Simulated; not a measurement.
# Si2H5OCl at 12 levels of theory: results, times and hardware

Si2H5OCl has 9 atoms, and is taken here as neutral and with spin multiplicity 1. A run at the CCSD(T)/def2-TZVPP level (227 basis functions) took 85 s, on 4 threads of an Intel Xeon at 2.5 GHz. Every run below took under five minutes.

Neighbour distances include: Si–Cl 2.07 Å, Si–Si 2.34 Å, Si–O 1.64 Å, Si–H 1.48 to 1.49 Å. The geometry need not be a minimum. Single points, computed with an electronic-structure code. Each one ran with 4 threads of an Intel Xeon at 2.5 GHz.

| Method | Basis | Energy (hartree) | Correlation energy (hartree) | HOMO–LUMO gap (eV) | Wall time | Notes |
| --- | --- | --- | --- | --- | --- | --- |
| LDA | def2-TZVPP (227 functions) | −1113.19542 | – | – | 4.1 s |  |
| PBE-D4 | def2-TZVPP (227 functions) | −1117.00886 | – | – | 4.0 s |  |
| B97M-V | def2-TZVPP (227 functions) | −1117.28852 | – | – | 12 s |  |
| r²SCAN-D4 | def2-TZVPP (227 functions) | −1117.45941 | – | – | 7.0 s |  |
| HF | STO-3G (37 functions) | −1102.61675 | – | – | 0.35 s |  |
| B3LYP-D4 | def2-TZVPP (227 functions) | −1117.65173 | – | – | 5.5 s |  |
| PBE0-D4 | def2-TZVPP (227 functions) | −1117.10619 | – | 7.56 | 5.5 s |  |
| ωB97M-V | def2-TZVPP (227 functions) | −1117.48022 | – | – | 13 s |  |
| PBE-QIDH | def2-TZVPP (227 functions) | −1116.83819 | – | – | 9.0 s | 16 frozen orbitals |
| MP2 | def2-QZVPP (417 functions) | −1116.08065 | −0.73635 | – | 36 s | 16 frozen orbitals |
| RPA@PBE | def2-TZVPP (227 functions) | −1116.41353 | −1.16274 | – | 7.5 s | 16 frozen orbitals |
| CCSD(T) | def2-TZVPP (227 functions) | −1116.06672 | −0.75720 | – | 85 s | 16 frozen orbitals |

At the same numerical settings on the same kind of machine, PBE-QIDH/def2-TZVPP took about 2.3 times as long as PBE-D4/def2-TZVPP, RPA@PBE/def2-TZVPP about 1.9 times and CCSD(T)/def2-TZVPP about 22 times. No ratio to PBE-D4/def2-TZVPP is drawn for MP2/def2-QZVPP, since the runs differ in settings.

The CCSD(T)/def2-TZVPP run was launched with `dft run in.yaml --threads 4 --pin off --events-out ev --progress --plain --max-ram 9574MiB`.

Times are wall-clock times, each measured once on a host shared with other jobs, which makes it rough. The times of the program are those of a development build of December 2026. Unless noted, its times include a search for a lower state from other starts. Results belong to these settings; their convergence is not shown here.
